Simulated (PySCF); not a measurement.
# How long does PBE0 take for C4H10FNSi?

C4H10FNSi (SMILES N[SiH](CF)C1CC1) has 17 atoms, and is taken here as neutral and with spin multiplicity 1. An NMR calculation at the PBE0/pcSseg-1 level (176 basis functions) needed 30 s in PySCF, on 1 thread of an Intel Xeon Platinum 8375C (Ice Lake).

Neighbour distances include: Si–N 1.72 Å, Si–C 1.88 to 1.92 Å, C–F 1.38 Å, C–C 1.49 to 1.50 Å. NMR calculations with field gradients, run with PySCF 2.14.0 (with in-house routines). Settings: density fitting. Each one ran with 1 thread of an Intel Xeon Platinum 8375C (Ice Lake).

| Method | Basis | Mean C shielding (ppm) | Mean H shielding (ppm) | HOMO–LUMO gap (eV) | Wall time | Notes |
| --- | --- | --- | --- | --- | --- | --- |
| KT2 | aug-cc-pVDZ (255 functions) | 176.8 | 30.06 | 5.28 | 61 s |  |
| B3LYP | cc-pVDZ (152 functions) | 175.1 | 30.30 | 7.77 | 13 s |  |
| PBE0 | pcSseg-1 (176 functions) | 167.0 | 30.05 | 8.21 | 30 s | also fields on a grid |

No ratio to KT2/aug-cc-pVDZ is drawn for B3LYP/cc-pVDZ or PBE0/pcSseg-1, since the runs differ in settings.

Times are wall-clock times, each measured once on a shared host, where other jobs can slow it. The results hold for the settings shown, and need not be converged.
